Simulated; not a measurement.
# The cost of calculations on HfO2

The system is a periodic cell of composition HfO2. A run at the HSE06 level (96 atoms, 1×1×1 k mesh) took 58 s, on one NVIDIA H100 GPU and 5 threads of an AMD EPYC 7R13 (Zen 3). Every run below took under five minutes.

Cell: 96 atoms, space group Pca2_1, edges of 10.589, 11.438 and 10.203 Å, angles of 90°, 90° and 62.4°, 11.41 Å³ per atom. Single points with forces, computed with an electronic-structure code. Settings: a 1×1×1 k mesh; no spin polarisation. Each one ran with one NVIDIA H100 GPU and 5 threads of an AMD EPYC 7R13 (Zen 3).

| Method | Basis | Gap (eV) | Pressure (GPa) | Largest force (eV/Å) | Wall time | Notes |
| --- | --- | --- | --- | --- | --- | --- |
| PBE | PAW (an earlier set), 420 eV | 4.48 | – | 0.023 | 1.8 s |  |
| r²SCAN | PAW (an earlier set), 500 eV | 4.99 | −5.7 | 0.080 | 2.5 s | also stress |
| HSE06 | PAW (an earlier set), 420 eV | 6.14 | −5.7 | 0.112 | 58 s | also stress |

No ratio to PBE is drawn for r²SCAN or HSE06, since the runs differ in settings. The gap is 1.66 eV wider with HSE06 than with PBE.

Starting cell: 96 atoms, space group Pca2_1, edges of 10.457, 10.035 and 10.083 Å, angles of 90°, 11.02 Å³ per atom. Relaxation of the atoms, run with an electronic-structure code. Further output: populations and analysis of states. Settings: plane waves to 420 eV with PAW; a 1×1×1 shifted k mesh; no spin polarisation; symmetry off. HSE06 took 3.2 min on one NVIDIA GB300 GPU and 8 threads of an Arm Neoverse V2. Result: gap 6.31 eV.

Times are wall-clock times, each measured once on a shared host, where other jobs can slow it. Other jobs may have used the GPU too. The times of the program are those of a development build of December 2026. Gaps are read on the k mesh, which can miss the band edges. The results hold for the settings shown, and need not be converged.
